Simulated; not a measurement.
CH8NSbSi at 8 levels of theory: results, times and hardware

CH8NSbSi (SMILES [CH3][Sb]([NH2])[SiH3]) has 12 atoms, and is taken here as neutral and with spin multiplicity 1. A run at the CCSD(T)/def2-TZVPP level (266 basis functions) took 4.8 min, on 4 threads of an Arm Neoverse V1.

Neighbour distances include: Si–Sb 2.59 Å, Sb–N 2.05 Å, C–Sb 2.16 Å, Si–H 1.49 Å. Single points, computed with an electronic-structure code. Settings: core potential. Each run used 4 threads of an Arm Neoverse V1.

Method     Basis                       Energy (hartree)  Correlation energy (hartree)  HOMO–LUMO gap (eV)  Dipole (D)  Wall time  Notes
PBE-D4     def2-TZVPP (266 functions)  −627.19322        –                             4.21                0.18        3.0 s      also forces
r²SCAN-D4  def2-TZVPP (266 functions)  −627.48137        –                             4.68                0.23        6.0 s      also forces
PBE0-D4    def2-TZVPP (266 functions)  −627.24470        –                             6.02                –           3.7 s
ωB97M-V    def2-TZVPP (266 functions)  −627.34764        –                             9.66                0.33        14 s       also forces
ωB97X-V    def2-TZVPP (266 functions)  −627.37554        –                             10.04               –           10 s
B2PLYP     def2-TZVPP (266 functions)  −627.05138        –                             –                   –           7.0 s      11 frozen orbitals
MP2        def2-QZVPP (506 functions)  −626.39260        −1.16060                      –                   –           27 s       11 frozen orbitals
CCSD(T)    def2-TZVPP (266 functions)  −626.16834        −0.95251                      –                   –           4.8 min    11 frozen orbitals

At the same numerical settings on the same kind of machine, r²SCAN-D4/def2-TZVPP took about 2.0 times as long as PBE-D4/def2-TZVPP, and ωB97M-V/def2-TZVPP about 4.7 times. No ratio to PBE-D4/def2-TZVPP is drawn for the other higher levels, since the runs differ in settings.

The CCSD(T)/def2-TZVPP run was launched with:
    dft run in.yaml --threads 4 --pin off --events-out ev --progress --plain --max-ram 10444MiB

Times are wall-clock times, each measured once on a shared host, where other jobs can slow it. The program was a development build of December 2026, and later builds may differ in speed. Unless noted, its times include a search for a lower state from other starts. Results belong to these settings; their convergence is not shown here.
